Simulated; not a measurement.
# WSCl3F: results and run times by method

WSCl3F has 6 atoms, and is taken here with a charge of +1 and with spin multiplicity 2. A run at the PBE0-DH/def2-mTZVPP level (168 basis functions) took 41 s, on 4 threads of an Arm Neoverse V1.

Neighbour distances: W–Cl 2.29 Å, W–S 2.09 Å, W–F 1.87 Å. Single point, run with an electronic-structure code. Settings: def2-SVPD (166 functions); unrestricted; core potential. PBE0 took 62 s on 2 threads of an Arm Neoverse V2. Result: energy −1944.25450 hartree.

Another geometry was used too. Neighbour distances: W–Cl 2.28 Å, W–S 2.09 Å, W–F 1.86 Å. Single point, run with an electronic-structure code. Settings: def2-mTZVPP (168 functions); unrestricted; core potential. PBE0-DH (21 frozen orbitals) took 41 s on 4 threads of an Arm Neoverse V1. Result: energy −1944.75832 hartree.

The PBE0-DH/def2-mTZVPP run was launched with `dft run in.yaml --threads 4 --pin off --events-out ev --progress --plain --max-ram 11315MiB`.

Times are wall-clock times, each measured once on a host shared with other jobs, which makes it rough. The times of the program are those of a development build of December 2026. Unless noted, its times include a search for a lower state from other starts. The results hold for the settings shown, and need not be converged.
